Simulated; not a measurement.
The cost of calculations on BNH4F2

BNH4F2 has 8 atoms, and is taken here as neutral and with spin multiplicity 1. A run at the CCSD(T)/def2-TZVPP level (180 basis functions) finished in 44 s, on 2 threads of an Arm Neoverse V2. Every run below took under a minute.

Neighbour distances: B–F 1.38 Å, B–N 1.67 Å, N–H 1.01 to 1.02 Å, B–H 1.21 Å. Single points, computed with an electronic-structure code. Each one ran with 2 threads of an Arm Neoverse V2.

Method     Basis                       Energy (hartree)  Correlation energy (hartree)  HOMO–LUMO gap (eV)  Wall time  Notes
BLYP-D4    def2-TZVPP (180 functions)  −281.91467        –                             –                   1.3 s
PBE-D4     def2-TZVPP (180 functions)  −281.65784        –                             –                   1.3 s
B97M-V     def2-TZVPP (180 functions)  −281.88684        –                             –                   5.5 s
r²SCAN-D4  def2-TZVPP (180 functions)  −281.83026        –                             –                   2.5 s
HF         STO-3G (24 functions)       −276.61156        –                             –                   0.10 s
B3LYP-D4   def2-TZVPP (180 functions)  −281.97561        –                             –                   1.8 s
PBE0-D4    def2-TZVPP (180 functions)  −281.67058        –                             8.34                1.6 s
ωB97M-V    def2-TZVPP (180 functions)  −281.87133        –                             –                   5.5 s
PBE-QIDH   def2-TZVPP (180 functions)  −281.63906        –                             –                   3.1 s      4 frozen orbitals
MP2        def2-QZVPP (348 functions)  −281.53218        −0.91349                      –                   10 s       4 frozen orbitals
RPA@PBE    def2-TZVPP (180 functions)  −281.86581        −1.30468                      –                   2.9 s      4 frozen orbitals
CCSD(T)    def2-TZVPP (180 functions)  −281.49187        −0.88579                      –                   44 s       4 frozen orbitals

With matching settings and hardware, PBE-QIDH/def2-TZVPP took about 2.4 times as long as PBE-D4/def2-TZVPP, RPA@PBE/def2-TZVPP about 2.2 times and CCSD(T)/def2-TZVPP about 34 times. No ratio to PBE-D4/def2-TZVPP is drawn for MP2/def2-QZVPP, since the runs differ in settings.

The CCSD(T)/def2-TZVPP run was launched with:
    dft run in.yaml --threads 2 --pin off --events-out ev --progress --plain --max-ram 4352MiB

Times are wall-clock times, each measured once on a host shared with other jobs, which makes it rough. The program was a development build of December 2026, and later builds may differ in speed. Unless noted, its times include a search for a lower state from other starts. The results hold for the settings shown, and need not be converged.
